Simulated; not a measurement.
# Sr2ZnN2: results and run times by method

The system is a crystal of composition Sr2ZnN2. A run at the HSE06 level (5 atoms, 4×4×4 k mesh) needed 94 s, on one NVIDIA H100 GPU and 2 threads of an AMD EPYC 7R13 (Zen 3).

Cell: 5 atoms, space group I4/mmm, edges of 6.942 Å, angles of 147.8°, 147.8° and 46.2°, 18.96 Å³ per atom. Single points with bands on a path, run with an electronic-structure code. Settings: no spin polarisation.

| Method | Basis | k mesh | Gap (eV) | Pressure (GPa) | Largest force (eV/Å) | Wall time | Hardware | Notes |
| --- | --- | --- | --- | --- | --- | --- | --- | --- |
| PBE | PAW, 420 eV | 8×8×8 | 0.83 | – | – | 11 s | 2 threads, AMD EPYC 7R13 (Zen 3) | also Wannier functions |
| r²SCAN | PAW, 500 eV | 8×8×8 | 1.14 | – | – | 19 s | 2 threads, AMD EPYC 7R13 (Zen 3) | also fields on a grid and Wannier functions |
| HSE06 | PAW, 420 eV | 4×4×4 | 1.67 | 0.2 | 0.169 | 94 s | 1 × NVIDIA H100 + 2 threads, AMD EPYC 7R13 (Zen 3) | also forces and stress |

No ratio to PBE is drawn for r²SCAN or HSE06, since the runs differ in hardware or settings.

Starting cell: 5 atoms, space group I4/mmm, edges of 3.881, 3.881 and 7.063 Å, angles of 74.1°, 74.1° and 90°, 19.60 Å³ per atom. Relaxation of cell and atoms, computed with an electronic-structure code. Settings: plane waves to 500 eV with PAW; a 5×5×5 k mesh; no spin polarisation. r²SCAN took 53 s on 1 thread of an Intel Xeon Platinum 8488C (Sapphire Rapids). Result: relaxed volume 18.97 Å³/atom, gap 1.14 eV.

The r²SCAN (relaxation) run was launched with `dft run input.yaml --threads 1 --pin off --max-ram 2560MiB --backend cpu --events-out ev --progress --plain --runs-dir out`.

Each time is the wall time of a single run on a host shared with other jobs, which makes it rough. Other jobs may have used the GPU too. The program was a development build of December 2026, and later builds may differ in speed. Gaps are read on the k mesh, which can miss the band edges. The results hold for the settings shown, and need not be converged.
